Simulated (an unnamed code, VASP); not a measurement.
# CaSc at 2 levels of theory: results, times and hardware

The system is a crystal of composition CaSc. A run at the r²SCAN level (2 atoms, 9×9×9 k mesh) finished in 87 s in VASP, with 1 MPI rank on an AMD EPYC (Zen 5).

Starting cell: 2 atoms, space group Fm-3m, edges of 3.920 Å, angles of 60°, 21.30 Å³ per atom. Relaxation of cell and atoms, run with the unnamed code. Settings: plane waves to 420 eV with PAW; a 6×6×6 k mesh; no spin polarisation; PBE. Result: relaxed volume 33.59 Å³/atom, no gap.

Another cell: 2 atoms, space group Fm-3m, edges of 3.940 Å, angles of 60°, 21.63 Å³ per atom. Single point, run with VASP 6.6.1. Settings: plane waves to 550 eV with PAW (Ca_sv, Sc_sv); a 9×9×9 k mesh; no spin polarisation. r²SCAN took 87 s with 1 MPI rank on an AMD EPYC (Zen 5). Result: no gap, pressure 16.5 GPa.

The time of r²SCAN includes a first step with PBE, which took 20 s.

Each step of the r²SCAN run was launched with `mpirun -np 1 vasp_std > vasp.out`.

Each time is the wall time of a single run on a shared host, where other jobs can slow it. The unnamed code was a development build of December 2026. The results hold for the settings shown, and need not be converged.
